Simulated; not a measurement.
# ZnCl2: results and run times by method

The system is a crystal of composition ZnCl2. A run at the HSE06 level (6 atoms, 4×4×2 k mesh) needed 42 s, on 4 threads of an Arm Neoverse V2. Every run below took under five minutes.

Cell: 6 atoms, space group P4_2/nmc, edges of 3.657, 3.657 and 10.575 Å, angles of 90°, 23.58 Å³ per atom. Single points with forces, stress and bands on a path, computed with an electronic-structure code. Settings: no spin polarisation. Each run used 4 threads of an Arm Neoverse V2.

| Method | Basis | k mesh | Gap (eV) | Pressure (GPa) | Largest force (eV/Å) | Wall time | Notes |
| --- | --- | --- | --- | --- | --- | --- | --- |
| PBE | PAW, 420 eV | 8×8×4 | 3.87 | 2.7 | 0.130 | 3.4 s |  |
| r²SCAN | PAW, 500 eV | 8×8×4 | 4.48 | 0.8 | 0.021 | 8.3 s |  |
| HSE06 | PAW, 420 eV | 4×4×2 | 5.41 | 2.0 | 0.016 | 42 s | also fields on a grid |

No ratio to PBE is drawn for r²SCAN or HSE06, since the runs differ in settings.

Starting cell: 6 atoms, space group P4_2/nmc, edges of 3.700, 3.700 and 10.670 Å, angles of 90°, 24.35 Å³ per atom. Relaxations of cell and atoms, run with an electronic-structure code. Settings: no spin polarisation.

| Method | Basis | k mesh | Relaxed volume (Å³/atom) | Gap (eV) | Wall time | Hardware |
| --- | --- | --- | --- | --- | --- | --- |
| PBE | PAW (an earlier set), 420 eV | 8×8×4 | 29.29 | 3.94 | 1.7 min | 2 threads, Arm Neoverse V1 |
| r²SCAN | PAW, 500 eV | 6×6×2 | 24.97 | 4.51 | 92 s | 1 thread, Arm Neoverse V1 |

No cost ratio is given, since the runs differ in hardware and settings.

The HSE06 run was launched with `dft run input.yaml --threads 4 --pin off --max-ram 4608MiB --backend cpu --events-out ev --progress --plain --runs-dir out`.

Each time is the wall time of a single run on a host shared with other jobs, which makes it rough. The times of the program are those of a development build of December 2026. Gaps are read on the k mesh, which can miss the band edges. The results hold for the settings shown, and need not be converged.
